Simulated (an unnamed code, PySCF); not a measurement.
# C5H9Br at 4 levels of theory: results, times and hardware

C5H9Br (SMILES CC1CCC1Br) has 15 atoms, and is taken here as neutral and with spin multiplicity 1. A run at the CCSD(T)/def2-SVP level (147 basis functions) took 73 s in the unnamed code, on 2 threads of an Intel Xeon Platinum 8259CL (Cascade Lake).

Neighbour distances: C–Br 1.97 Å, C–C 1.52 to 1.56 Å, C–H 1.10 Å. Single points, computed with the unnamed code. Each run used 2 threads of an Intel Xeon Platinum 8259CL (Cascade Lake).
- MP2 (def2-TZVPP, 329 functions; 14 frozen orbitals): 26 s; energy −2768.17692 hartree, correlation energy −1.13652 hartree
- CCSD(T) (def2-SVP, 147 functions; 14 frozen orbitals): 73 s; energy −2767.54191 hartree, correlation energy −1.02726 hartree

No cost ratio is given, since the runs differ in settings.

Another geometry was used too. Neighbour distances: C–Br 1.95 Å, C–C 1.52 to 1.54 Å, C–H 1.09 Å. TDDFT calculation with polarisability, computed with PySCF 2.14.0 (with in-house routines). Settings: def2-SVPD (213 functions); density fitting; PBE0 (6 singlets and 2 triplets). Result: lowest singlet excitation 6.09 eV, HOMO–LUMO gap 7.65 eV.

Neighbour distances: C–Br 1.95 Å, C–C 1.52 to 1.54 Å, C–H 1.09 Å. Single point, computed with the unnamed code. Settings: def2-SVP (147 functions); no search from other starts. r²SCAN-D4 took 3.9 s on 2 threads of an Intel Xeon Platinum 8259CL (Cascade Lake). Result: energy −2769.50028 hartree, HOMO–LUMO gap 6.14 eV.

The CCSD(T)/def2-SVP run was launched with `dft run input.yaml --threads 2 --pin off --max-ram 5220MiB --events-out events.jsonl --progress --plain --runs-dir runs`.

Times are wall-clock times, each measured once on a shared host, where other jobs can slow it. The unnamed code was a development build of December 2026, and later builds may differ in speed. Unless noted, its times include a search for a lower state from other starts. The results hold for the settings shown, and need not be converged.
